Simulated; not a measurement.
# Si2H2O: results and run times by method

Si2H2O (SMILES O.[Si][Si]) has 5 atoms, and is taken here as neutral and with spin multiplicity 1. A run at the r²SCAN-D4/def2-SVP level (60 basis functions) needed 3.6 s, on 1 thread of an AMD EPYC (Zen 3). Every run below took under ten seconds.

Neighbour distances: Si–Si 2.17 Å, O–H 0.96 Å. No bond of normal length joins H2O and Si2, which come within 2.72 Å. Single points, run with an electronic-structure code. Hardware for each run: 1 thread of an AMD EPYC (Zen 3).

| Method | Basis | Energy (hartree) | Wall time | Notes |
| --- | --- | --- | --- | --- |
| r²SCAN-D4 | def2-SVP (60 functions) | −654.92041 | 3.6 s | no search from other starts |
| HF | STO-3G (25 functions) | −645.94000 | 1.0 s |  |

No ratio is drawn from the two times, since the runs differ in settings.

The r²SCAN-D4/def2-SVP run was launched with `dft run input.yaml --threads 1 --pin off --max-ram 2610MiB --events-out events.jsonl --progress --plain --runs-dir runs`.

Times are wall-clock times, each measured once on a host shared with other jobs, which makes it rough. The program was a development build of December 2026, and later builds may differ in speed. Unless noted, its times include a search for a lower state from other starts. The results hold for the settings shown, and need not be converged.
